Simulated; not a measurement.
# How long does CCSD(T) take for C4HF4NS?

C4HF4NS (SMILES Fc1scnc1C(F)(F)F) has 11 atoms, and is taken here as neutral and with spin multiplicity 1. A run at the CCSD(T)/def2-SVP level (149 basis functions) took 94 s, on 2 threads of an Arm Neoverse V2. Every run below took under five minutes.

Neighbour distances include: C–S 1.74 to 1.75 Å, C–F 1.32 to 1.34 Å, C–N 1.29 to 1.37 Å, C–C 1.37 to 1.51 Å. Single points, run with an electronic-structure code. Each one ran with 2 threads of an Arm Neoverse V2.

| Method | Basis | Energy (hartree) | Correlation energy (hartree) | Wall time | Notes |
| --- | --- | --- | --- | --- | --- |
| MP2 | def2-TZVPP (335 functions) | −1003.99570 | −1.97223 | 20 s | 14 frozen orbitals |
| CCSD(T) | def2-SVP (149 functions) | −1002.75757 | −1.61094 | 94 s | 14 frozen orbitals |

No ratio is drawn from the two times, since the runs differ in settings.

Another geometry was used too. Neighbour distances include: C–S 1.72 to 1.74 Å, C–F 1.32 to 1.34 Å, C–N 1.28 to 1.35 Å, C–C 1.37 to 1.50 Å. Single point, computed with an electronic-structure code. Settings: def2-SVP (149 functions); no search from other starts. r²SCAN-D4 took 3.6 s on 2 threads of an Arm Neoverse V2. Result: energy −1004.43653 hartree, HOMO–LUMO gap 4.76 eV.

The CCSD(T)/def2-SVP run was launched with `dft run input.yaml --threads 2 --pin off --max-ram 5220MiB --events-out events.jsonl --progress --plain --runs-dir runs`.

Each time is the wall time of a single run on a host shared with other jobs, which makes it rough. The times of the program are those of a development build of December 2026. Unless noted, its times include a search for a lower state from other starts. Results belong to these settings; their convergence is not shown here.
